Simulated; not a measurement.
# What PBE and CCSD(T) cost for C2H3Se

C2H3Se (SMILES C[C+]=[Se]) has 6 atoms, and is taken here with a charge of +1 and with spin multiplicity 1. A run at the CCSD(T)/def2-TZVPP level (152 basis functions) took 12 s, on 2 threads of an Arm Neoverse V2. Every run below took under a minute.

Neighbour distances: C–Se 1.62 Å, C–C 1.41 Å, C–H 1.10 Å. Single points, run with an electronic-structure code. Settings: def2-TZVPP (152 functions). Each run used 2 threads of an Arm Neoverse V2.

| Method | Energy (hartree) | Correlation energy (hartree) | HOMO–LUMO gap (eV) | Wall time | Notes |
| --- | --- | --- | --- | --- | --- |
| PBE-D4 | −2478.80969 | – | – | 1.6 s |  |
| r²SCAN-D4 | −2479.20889 | – | – | 3.0 s |  |
| B3LYP-D4 | −2479.30982 | – | – | 2.1 s |  |
| PBE0-D4 | −2478.88488 | – | 6.64 | 2.0 s |  |
| ωB97M-V | −2479.08986 | – | – | 6.5 s |  |
| CCSD(T) | −2477.66178 | −0.62699 | – | 12 s | 11 frozen orbitals |

On like hardware and at like settings, r²SCAN-D4 took about 1.9 times as long as PBE-D4, ωB97M-V about 4.2 times and CCSD(T) about 7.7 times.

The CCSD(T) run was launched with `dft run in.yaml --threads 2 --pin off --events-out ev --progress --plain --max-ram 4352MiB`.

Each time is the wall time of a single run on a shared host, where other jobs can slow it. The times of the program are those of a development build of December 2026. Unless noted, its times include a search for a lower state from other starts. Results belong to these settings; their convergence is not shown here.
